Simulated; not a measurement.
# What PBE and CCSD(T) cost for C4H12N2S2W

C4H12N2S2W has 21 atoms, and is taken here as neutral and with spin multiplicity 1. A run at the CCSD(T)/def2-TZVP level (372 basis functions) took 74 s, on one NVIDIA H100 GPU and 2 threads of an AMD EPYC 7R13 (Zen 3), building on an earlier run.

Neighbour distances include: W–S 2.17 Å, W–N 1.96 Å, W–C 2.97 Å, C–N 1.46 Å. Single points, run with an electronic-structure code. Settings: def2-TZVP (372 functions); no search from other starts; core potential; started from an earlier run. Hardware for each run: one NVIDIA H100 GPU and 2 threads of an AMD EPYC 7R13 (Zen 3).

| Method | Energy (hartree) | Correlation energy (hartree) | HOMO–LUMO gap (eV) | Dipole (D) | Wall time | Notes |
| --- | --- | --- | --- | --- | --- | --- |
| PBE-D4 | −1132.30139 | – | 2.28 | 4.90 | 7.0 s | also forces |
| r²SCAN-D4 | −1132.75482 | – | 2.54 | – | 6.5 s |  |
| BHLYP-D4 | −1132.60650 | – | 5.92 | – | 8.0 s |  |
| CAM-B3LYP-D4 | −1132.74295 | – | 6.29 | – | 9.0 s |  |
| PBE0-D4 | −1132.31929 | – | 4.06 | 4.98 | 12 s | also forces |
| PBE-QIDH | −1131.96108 | – | – | – | 10 s | 16 frozen orbitals |
| RPA@PBE | −1131.84228 | −2.94458 | – | – | 9.0 s | 16 frozen orbitals |
| CCSD(T) | −1131.04946 | −2.03045 | – | – | 74 s | 16 frozen orbitals |

No ratio to PBE-D4 is drawn for the higher levels, because of different settings or a start from an earlier run.

The CCSD(T) run was launched with `dft run in.yaml --threads 2 --pin off --events-out ev --progress --plain --max-ram 20480MiB --backend cuda --devices 0, --max-vram 18GiB`.

Times are wall-clock times, each measured once on a host shared with other jobs, which makes it rough. Other jobs may have used the GPU too. The times of the program are those of a development build of December 2026. The results hold for the settings shown, and need not be converged.
